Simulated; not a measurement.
How long does PBE0 take for C2HOSe?

C2HOSe (SMILES O=C=C[Se-]) has 5 atoms, and is taken here with a charge of −1 and with spin multiplicity 3, which need not be its ground state. A run at the PBE0/def2-TZVPD level (180 basis functions) took 18 s, on 2 threads of an Intel Xeon at 2.5 GHz (Skylake/Cascade Lake). Every run below took under a minute.

Neighbour distances: C–Se 1.96 Å, C–O 1.19 Å, C–C 1.31 Å, C–H 1.09 Å. Single point, run with an electronic-structure code. Settings: def2-TZVPD (180 functions); unrestricted. PBE0 took 18 s on 2 threads of an Intel Xeon at 2.5 GHz (Skylake/Cascade Lake). Result: energy −2553.15299 hartree.

Another geometry was used too. Neighbour distances: C–Se 1.93 Å, C–O 1.18 Å, C–C 1.28 Å, C–H 1.07 Å. Single point, run with an electronic-structure code. Settings: def2-SVPD (112 functions); unrestricted; no search from other starts. r²SCAN-D4 took 5.1 s on 2 threads of an Intel Xeon at 2.5 GHz (Skylake/Cascade Lake). Result: energy −2553.06542 hartree.

The highest filled level lies above zero in at least one run, where the extra charge is then held only by the finite basis.

The PBE0/def2-TZVPD run was launched with:
    dft run input.yaml --threads 2 --pin off --max-ram 4350MiB --events-out events.jsonl --progress --plain --runs-dir runs

Each time is the wall time of a single run on a shared host, where other jobs can slow it. The program was a development build of December 2026, and later builds may differ in speed. Unless noted, its times include a search for a lower state from other starts. The results hold for the settings shown, and need not be converged.
